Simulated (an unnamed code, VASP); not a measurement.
# Timings for ZrHg: PBE, HSE06 and more

The system is a crystal of composition ZrHg. A run at the HSE06-D4 level (2 atoms, 4×4×4 k mesh) finished in 2.9 min in the unnamed code, on 2 threads of an Intel Xeon at 2.5 GHz (Skylake/Cascade Lake).

Cell: 2 atoms, space group P4/mmm, edges of 3.147, 3.147 and 4.170 Å, angles of 90°, 20.65 Å³ per atom. Single points with forces and stress, computed with the unnamed code. Settings: no spin polarisation.

| Method | Basis | k mesh | Gap (eV) | Pressure (GPa) | Wall time | Hardware | Notes |
| --- | --- | --- | --- | --- | --- | --- | --- |
| PBE | PAW, 420 eV | 6×6×4 | none | 5.0 | 2.8 s | 1 thread, Intel Xeon Platinum 8259CL (Cascade Lake) |  |
| r²SCAN | PAW, 500 eV | 6×6×4 | none | 3.3 | 3.7 s | 1 thread, Arm Neoverse V1 |  |
| HSE06-D4 | PAW, 420 eV | 4×4×4 | none | −0.4 | 2.9 min | 2 threads, Intel Xeon at 2.5 GHz (Skylake/Cascade Lake) | also bands on a path |

No ratio to PBE is drawn for r²SCAN or HSE06-D4, since the runs differ in hardware and settings.

The starting cell is the same as above. Relaxations of cell and atoms, computed with VASP 6.6.1. Settings: no spin polarisation. Each run used 1 MPI rank on an Intel Xeon.

| Method | Basis | k mesh | Relaxed volume (Å³/atom) | Gap (eV) |
| --- | --- | --- | --- | --- |
| PBEsol | PAW (Hg, Zr_sv), 500 eV | 16×16×12 | 20.56 | none |
| r²SCAN | PAW (Hg, Zr_sv), 550 eV | 14×14×10 | 21.24 | none |

The HSE06-D4 run was launched with `dft run input.yaml --threads 2 --pin off --max-ram 5632MiB --backend cpu --events-out ev --progress --plain --runs-dir out`.

Each time is the wall time of a single run on a shared host, where other jobs can slow it. The unnamed code was a development build of December 2026, and later builds may differ in speed. The 4×4×4 mesh is coarse, and a denser one would cost more. The results hold for the settings shown, and need not be converged.
